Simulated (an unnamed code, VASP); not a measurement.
# How long does r²SCAN take for CaSe?

The system is a crystal of composition CaSe. A relaxation of cell and atoms at the r²SCAN+rVV10 level (4 atoms, 6×6×6 k mesh) needed 78 s in the unnamed code, on 2 threads of an AMD EPYC 7R13 (Zen 3).

Starting cell: 4 atoms, space group Cmcm, edges of 6.304, 6.304 and 4.304 Å, angles of 90°, 90° and 143.8°, 25.24 Å³ per atom. Relaxation of cell and atoms, run with the unnamed code. Settings: plane waves to 500 eV with PAW; a 6×6×6 k mesh; no spin polarisation. r²SCAN+rVV10 took 78 s on 2 threads of an AMD EPYC 7R13 (Zen 3). Result: relaxed volume 25.99 Å³/atom, gap 2.30 eV.

The cell is the same as at the start above. Single point with forces, stress and fields on a grid, computed with VASP 6.6.1. Settings: plane waves to 520 eV with PAW (Ca_sv, Se); a 6×6×6 k mesh; no spin polarisation; PBEsol. Result: gap 1.69 eV, pressure 0.2 GPa, largest force 0.011 eV/Å.

The r²SCAN+rVV10 run was launched with `dft run input.yaml --threads 2 --pin off --max-ram 29491MiB --backend cpu --events-out ev --progress --plain --runs-dir out`.

Times are wall-clock times, each measured once on a host shared with other jobs, which makes it rough. The times of the unnamed code are those of a development build of December 2026. Gaps are read on the k mesh, which can miss the band edges. The results hold for the settings shown, and need not be converged.
